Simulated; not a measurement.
# What PBE and r²SCAN cost for CoGe2

The system is a crystal of composition CoGe2. A run at the r²SCAN level (3 atoms, 14×14×14 k mesh) needed 43 s, on 1 thread of an Intel Xeon at 2.7 GHz. Every run below took under a minute.

Cell: 3 atoms, space group Fm-3m, edges of 4.010 Å, angles of 60°, 15.20 Å³ per atom. Single points with forces, stress, bands on a path, DOS, Bader charges, populations and fields on a grid, run with an electronic-structure code. Settings: a 14×14×14 k mesh; no spin polarisation. Each run used 1 thread of an Intel Xeon at 2.7 GHz.
- PBE (plane waves to 420 eV with PAW): 32 s; no gap, pressure 0.0 GPa
- r²SCAN (plane waves to 500 eV with PAW): 43 s; no gap, pressure −4.8 GPa

No cost ratio is given, since the runs differ in settings.

The r²SCAN run was launched with `dft run input.yaml --threads 1 --pin off --max-ram 2560MiB --backend cpu --events-out ev --progress --plain --runs-dir out`.

Each time is the wall time of a single run on a shared host, where other jobs can slow it. The times of the program are those of a development build of December 2026. The results hold for the settings shown, and need not be converged.
